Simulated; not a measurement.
# The cost of calculations on BSi11N16H

The system is a supercell of composition BSi11N16H. A run at the HSE06 level (29 atoms, 1×1×1 shifted k mesh) finished in 8.9 s, on 8 threads of an Arm Neoverse V2, building on an earlier run. Every run below took under ten seconds.

Cell: 29 atoms, edges of 7.663, 7.663 and 5.852 Å, angles of 90°, 90° and 120°, 10.26 Å³ per atom. Single points with forces, run with an electronic-structure code. Settings: a 1×1×1 shifted k mesh; no spin polarisation. Hardware for each run: 8 threads of an Arm Neoverse V2.
- LDA (plane waves to 420 eV with PAW (an earlier set)): 1.2 s; gap 4.87 eV, largest force 0.373 eV/Å
- PBE (plane waves to 550 eV with PAW (an earlier set)): 1.7 s; gap 5.00 eV, largest force 0.032 eV/Å
- r²SCAN (plane waves to 500 eV with PAW (an earlier set)): 2.5 s; gap 5.63 eV, largest force 0.394 eV/Å
- HSE06 (plane waves to 420 eV with PAW (an earlier set); started from an earlier run; also populations and analysis of states): 8.9 s; gap 6.52 eV, largest force 0.387 eV/Å

No ratio to PBE is drawn for r²SCAN or HSE06, since the runs differ in settings. The gap is 1.65 eV wider with HSE06 than with LDA.

The HSE06 run was launched with `dft run input.yaml --threads 8 --pin off --max-ram 19783MiB --backend cpu --events-out ev --progress --plain --runs-dir out`.

Times are wall-clock times, each measured once on a host shared with other jobs, which makes it rough. The times of the program are those of a development build of December 2026. Gaps lie between the cell's highest filled and lowest empty level on the k mesh. The 1×1×1 mesh is coarse, and a denser one would cost more. The results hold for the settings shown, and need not be converged.
